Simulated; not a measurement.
# How long does PBE0 take for C2H4SSi?

C2H4SSi has 8 atoms, and is taken here as neutral and with spin multiplicity 1. A geometry optimisation at the PBE0-D4/def2-TZVP level (160 basis functions) finished in 1.8 min, on 2 threads of an Arm Neoverse V2. Every run below took under five minutes.

Neighbour distances at the start include: Si–S 2.46 Å, C–S 1.57 Å, Si–C 1.92 Å, Si–H 1.54 Å. Geometry optimisation, computed with an electronic-structure code. Settings: def2-TZVP (160 functions). PBE0-D4 took 1.8 min on 2 threads of an Arm Neoverse V2. Result: energy −765.90837 hartree, dipole 3.27 D.

Neighbour distances at the start include: Si–S 1.76 Å, C–S 1.55 Å, Si–C 1.88 Å, Si–H 1.49 Å. Geometry optimisation, run with an electronic-structure code. Settings: def2-SVP (84 functions). PBE-D4 took 12 s on 2 threads of an Arm Neoverse V2. Result: energy −765.45477 hartree, dipole 2.41 D.

The PBE0-D4/def2-TZVP run was launched with `dft run in.yaml --threads 2 --pin off --events-out ev --progress --plain --max-ram 4352MiB`.

Each time is the wall time of a single run on a shared host, where other jobs can slow it. The program was a development build of December 2026, and later builds may differ in speed. Unless noted, its times include a search for a lower state from other starts. The results hold for the settings shown, and need not be converged.
